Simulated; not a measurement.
The cost of calculations on YClF2

YClF2 has 4 atoms, and is taken here with a charge of +1 and with spin multiplicity 2. A run at the CCSD(T)/def2-TZVPP level (160 basis functions) finished in 2.1 min, on 4 threads of an Arm Neoverse V1. Every run below took under five minutes.

Neighbour distances: Y–Cl 2.47 Å, Y–F 1.98 Å. Single points, computed with an electronic-structure code. Settings: unrestricted; core potential. Each one ran with 4 threads of an Arm Neoverse V1.

Method     Basis                       Energy (hartree)  Correlation energy (hartree)  Wall time  Notes
PBE-D4     def2-TZVPP (160 functions)  −697.80628        –                             13 s
r²SCAN-D4  def2-TZVPP (160 functions)  −698.07439        –                             27 s
B3LYP-D4   def2-TZVPP (160 functions)  −698.19468        –                             17 s
PBE0-D4    def2-TZVPP (160 functions)  −697.80872        –                             17 s
ωB97M-V    def2-TZVPP (160 functions)  −698.01570        –                             32 s
B2PLYP     def2-TZVPP (160 functions)  −697.85130        –                             15 s       7 frozen orbitals
MP2        def2-QZVPP (265 functions)  −697.30669        −1.01896                      27 s       7 frozen orbitals
CCSD(T)    def2-TZVPP (160 functions)  −697.21237        −0.95363                      2.1 min    7 frozen orbitals

No ratio to PBE-D4/def2-TZVPP is drawn for the higher levels, because of different settings or searches for a lower state.

The CCSD(T)/def2-TZVPP run was launched with:
    dft run in.yaml --threads 4 --pin off --events-out ev --progress --plain --max-ram 10444MiB

Times are wall-clock times, each measured once on a shared host, where other jobs can slow it. The times of the program are those of a development build of December 2026. Unless noted, its times include a search for a lower state from other starts. The results hold for the settings shown, and need not be converged.
